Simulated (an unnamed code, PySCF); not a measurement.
# CH7NOSi2: results and run times by method

CH7NOSi2 (SMILES C=N[SiH2]O[SiH3]) has 12 atoms, and is taken here as neutral and with spin multiplicity 1. A run at the CCSD(T)/def2-TZVPP level (275 basis functions) needed 3.6 min in the unnamed code, on 4 threads of an Arm Neoverse V1.

Neighbour distances include: Si–O 1.63 to 1.64 Å, Si–N 1.73 Å, C–N 1.26 Å, Si–H 1.48 to 1.49 Å. Single points, run with the unnamed code. Each one ran with 4 threads of an Arm Neoverse V1.

| Method | Basis | Energy (hartree) | Correlation energy (hartree) | HOMO–LUMO gap (eV) | Dipole (D) | Wall time | Notes |
| --- | --- | --- | --- | --- | --- | --- | --- |
| PBE-D4 | def2-TZVPP (275 functions) | −750.93811 | – | 3.75 | 1.29 | 3.1 s | also forces |
| r²SCAN-D4 | def2-TZVPP (275 functions) | −751.29844 | – | 4.24 | 1.36 | 6.0 s | also forces |
| PBE0-D4 | def2-TZVPP (275 functions) | −751.00532 | – | 6.29 | – | 3.7 s |  |
| ωB97M-V | def2-TZVPP (275 functions) | −751.33418 | – | 10.87 | 1.46 | 15 s | also forces |
| ωB97X-V | def2-TZVPP (275 functions) | −751.29806 | – | 11.07 | – | 10 s |  |
| B2PLYP | def2-TZVPP (275 functions) | −751.07824 | – | – | – | 7.0 s | 13 frozen orbitals |
| MP2 | def2-QZVPP (521 functions) | −750.23844 | −0.89896 | – | – | 30 s | 13 frozen orbitals |
| CCSD(T) | def2-TZVPP (275 functions) | −750.23174 | −0.91969 | – | – | 3.6 min | 13 frozen orbitals |

With matching settings and hardware, r²SCAN-D4/def2-TZVPP took about 2.0 times as long as PBE-D4/def2-TZVPP, and ωB97M-V/def2-TZVPP about 4.7 times. No ratio to PBE-D4/def2-TZVPP is drawn for the other higher levels, since the runs differ in settings.

Another geometry was used too. Neighbour distances include: Si–O 1.65 to 1.66 Å, Si–N 1.75 Å, C–N 1.26 Å, Si–H 1.49 Å. NMR calculation, computed with PySCF 2.14.0 (with in-house routines). Settings: pcSseg-2 (292 functions); density fitting; PBE0. Result: mean C shielding 4.4 ppm, mean H shielding 25.07 ppm, HOMO–LUMO gap 6.10 eV.

The CCSD(T)/def2-TZVPP run was launched with `dft run in.yaml --threads 4 --pin off --events-out ev --progress --plain --max-ram 10444MiB`.

Each time is the wall time of a single run on a shared host, where other jobs can slow it. The unnamed code was a development build of December 2026, and later builds may differ in speed. Unless noted, its times include a search for a lower state from other starts. Results belong to these settings; their convergence is not shown here.
